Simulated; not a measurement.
# How long does r²SCAN take for C3H10GeSi2?

C3H10GeSi2 (SMILES [SiH3]C[SiH2]C#[C][GeH3]) has 16 atoms, and is taken here as neutral and with spin multiplicity 1. A run at the r²SCAN-D4/def2-SVP level (160 basis functions) took 1.8 s, on 4 threads of an Intel Xeon Platinum 8488C (Sapphire Rapids). Every run below took under ten seconds.

Neighbour distances include: Ge–C 1.89 Å, Si–C 1.85 to 1.90 Å, C–C 1.21 Å, Ge–H 1.49 Å. Single points, run with an electronic-structure code. Each one ran with 4 threads of an Intel Xeon Platinum 8488C (Sapphire Rapids).

| Method | Basis | Energy (hartree) | Wall time | Notes |
| --- | --- | --- | --- | --- |
| r²SCAN-D4 | def2-SVP (160 functions) | −2775.59962 | 1.8 s | no search from other starts |
| HF | STO-3G (61 functions) | −2741.00217 | 0.36 s |  |

No ratio is drawn from the two times, since the runs differ in settings.

The r²SCAN-D4/def2-SVP run was launched with `dft run input.yaml --threads 4 --pin off --max-ram 7830MiB --events-out events.jsonl --progress --plain --runs-dir runs`.

Each time is the wall time of a single run on a host shared with other jobs, which makes it rough. The program was a development build of December 2026, and later builds may differ in speed. Unless noted, its times include a search for a lower state from other starts. Results belong to these settings; their convergence is not shown here.
